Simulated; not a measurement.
# How long does HSE06 take for TaGa10O18?

The system is a supercell of composition TaGa10O18 with a charge of −1 per cell. A run at the HSE06 level (29 atoms, 1×1×1 shifted k mesh) took 14 s, on 8 threads of an Intel Xeon 6975P-C (Granite Rapids), building on an earlier run. Every run below took under a minute.

Cell: 29 atoms, edges of 9.250, 5.877 and 6.416 Å, angles of 103.3°, 103.9° and 90°, 11.34 Å³ per atom. Single points with forces, computed with an electronic-structure code. Settings: a 1×1×1 shifted k mesh; no spin polarisation. Each one ran with 8 threads of an Intel Xeon 6975P-C (Granite Rapids).

| Method | Basis | Gap (eV) | Largest force (eV/Å) | Wall time | Notes |
| --- | --- | --- | --- | --- | --- |
| PBE | PAW (an earlier set), 550 eV | 3.19 | 0.016 | 2.4 s |  |
| r²SCAN | PAW (an earlier set), 500 eV | 3.60 | 0.505 | 2.9 s |  |
| HSE06 | PAW (an earlier set), 420 eV | 4.87 | 0.642 | 14 s | started from an earlier run; also populations and analysis of states |

No ratio to PBE is drawn for r²SCAN or HSE06, since the runs differ in settings. At one k point in this cell, the results of HSE06 may be off.

The HSE06 run was launched with `dft run input.yaml --threads 8 --pin off --max-ram 18841MiB --backend cpu --events-out ev --progress --plain --runs-dir out`.

Each time is the wall time of a single run on a host shared with other jobs, which makes it rough. The program was a development build of December 2026, and later builds may differ in speed. Gaps lie between the cell's highest filled and lowest empty level on the k mesh. The 1×1×1 mesh is coarse, and a denser one would cost more. Results belong to these settings; their convergence is not shown here.
